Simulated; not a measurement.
# CHGaInP: results and run times by method

CHGaInP has 5 atoms, and is taken here as neutral and with spin multiplicity 1. A run at the r²SCAN-D4/def2-SVP level (95 basis functions) took 3.9 s, on 1 thread of an AMD EPYC 7R43 (Zen 3).

Neighbour distances include: In–P 3.02 Å, In–C 2.32 Å, Ga–P 2.83 Å, Ga–C 2.29 Å. No bond of normal length joins CGaInP and H, which come within 2.00 Å. Single points, run with an electronic-structure code. Each one ran with 1 thread of an AMD EPYC 7R43 (Zen 3).
- r²SCAN-D4 (def2-SVP, 95 functions; no search from other starts; core potential): 3.9 s; energy −2494.61210 hartree, HOMO–LUMO gap 2.82 eV
- HF (STO-3G, 60 functions): 18 s; energy −7958.41524 hartree

No ratio is drawn from the two times, since the runs differ in settings.

The r²SCAN-D4/def2-SVP run was launched with `dft run input.yaml --threads 1 --pin off --max-ram 2610MiB --events-out events.jsonl --progress --plain --runs-dir runs`.

Each time is the wall time of a single run on a shared host, where other jobs can slow it. The times of the program are those of a development build of December 2026. Unless noted, its times include a search for a lower state from other starts. Results belong to these settings; their convergence is not shown here.
